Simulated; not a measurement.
# C3H5F3Se at 3 levels of theory: results, times and hardware

C3H5F3Se (SMILES FC(F)(F)CC[SeH]) has 12 atoms, and is taken here as neutral and with spin multiplicity 1. A run at the CCSD(T)/def2-SVP level (141 basis functions) took 38 s, on 4 threads of an Arm Neoverse V2. Every run below took under a minute.

Neighbour distances include: C–Se 1.97 Å, C–F 1.35 to 1.36 Å, C–C 1.52 to 1.53 Å, Se–H 1.49 Å. Single points, run with an electronic-structure code. Each run used 4 threads of an Arm Neoverse V2.
- MP2 (def2-TZVPP, 304 functions; 15 frozen orbitals): 7.2 s; energy −2816.38907 hartree, correlation energy −1.52298 hartree
- CCSD(T) (def2-SVP, 141 functions; 15 frozen orbitals): 38 s; energy −2815.33722 hartree, correlation energy −1.27271 hartree

No cost ratio is given, since the runs differ in settings.

Another geometry was used too. Neighbour distances include: C–Se 1.98 Å, C–F 1.34 Å, C–C 1.52 Å, Se–H 1.45 Å. Single point, computed with an electronic-structure code. Settings: def2-SVP (141 functions); no search from other starts. r²SCAN-D4 took 1.8 s on 4 threads of an Arm Neoverse V2. Result: energy −2817.61512 hartree.

The CCSD(T)/def2-SVP run was launched with `dft run input.yaml --threads 4 --pin off --max-ram 7830MiB --events-out events.jsonl --progress --plain --runs-dir runs`.

Times are wall-clock times, each measured once on a shared host, where other jobs can slow it. The program was a development build of December 2026, and later builds may differ in speed. Unless noted, its times include a search for a lower state from other starts. The results hold for the settings shown, and need not be converged.
